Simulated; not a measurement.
# In10N10 at 3 levels of theory: results, times and hardware

The system is a slab of composition In10N10. A run at the HSE06 level (20 atoms, 6×4×1 k mesh) needed 71 s, on one NVIDIA H100 GPU and 2 threads of an AMD EPYC 7R13 (Zen 3). Every run below took under ten minutes.

Cell: 20 atoms, edges of 3.583, 5.780 and 27.447 Å, angles of 90°. Single points, run with an electronic-structure code. Settings: plane waves to 420 eV with PAW (an earlier set); no spin polarisation. Each one ran with one NVIDIA H100 GPU and 2 threads of an AMD EPYC 7R13 (Zen 3).

| Method | k mesh | Gap (eV) | Largest force (eV/Å) | Wall time | Notes |
| --- | --- | --- | --- | --- | --- |
| PBE | 12×8×1 | 0.17 | 0.010 | 23 s | also forces |
| HSE06 | 6×4×1 | 0.75 | – | 71 s |  |

No ratio is drawn from the two times, since the runs differ in settings.

Another structure of this composition, at the start: 20 atoms, edges of 3.538, 5.707 and 27.278 Å, angles of 90°. Relaxation of the atoms, run with an electronic-structure code. Settings: plane waves to 500 eV with PAW (an earlier set); a 7×4×1 k mesh; no spin polarisation. r²SCAN+rVV10 took 7.1 min on 4 threads of an Intel Xeon Platinum 8488C (Sapphire Rapids). Result: gap 0.26 eV.

The r²SCAN+rVV10 run was launched with `dft run input.yaml --threads 4 --pin off --max-ram 10240MiB --backend cpu --events-out ev --progress --plain --runs-dir out`.

Times are wall-clock times, each measured once on a shared host, where other jobs can slow it. Other jobs may have used the GPU too. The times of the program are those of a development build of December 2026. Gaps lie between the cell's highest filled and lowest empty level on the k mesh. The results hold for the settings shown, and need not be converged.
